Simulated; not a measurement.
# CH3BClIn: results and run times by method

CH3BClIn has 7 atoms, and is taken here as neutral and with spin multiplicity 1. A run at the r²SCAN-D4/def2-SVP level (87 basis functions) finished in 2.8 s, on 1 thread of an Arm Neoverse V1. Every run below took under ten seconds.

Neighbour distances: In–Cl 2.42 Å, B–C 1.38 Å, C–H 1.08 to 1.09 Å, B–H 1.15 Å. No bond of normal length joins CH3B and InCl, which come within 2.99 Å. Single points, run with an electronic-structure code. Each run used 1 thread of an Arm Neoverse V1.
- r²SCAN-D4 (def2-SVP, 87 functions; no search from other starts; core potential): 2.8 s; energy −714.89811 hartree
- HF (STO-3G, 49 functions): 0.68 s; energy −6200.93198 hartree

No ratio is drawn from the two times, since the runs differ in settings.

The r²SCAN-D4/def2-SVP run was launched with `dft run input.yaml --threads 1 --pin off --max-ram 2610MiB --events-out events.jsonl --progress --plain --runs-dir runs`.

Times are wall-clock times, each measured once on a host shared with other jobs, which makes it rough. The program was a development build of December 2026, and later builds may differ in speed. Unless noted, its times include a search for a lower state from other starts. The results hold for the settings shown, and need not be converged.
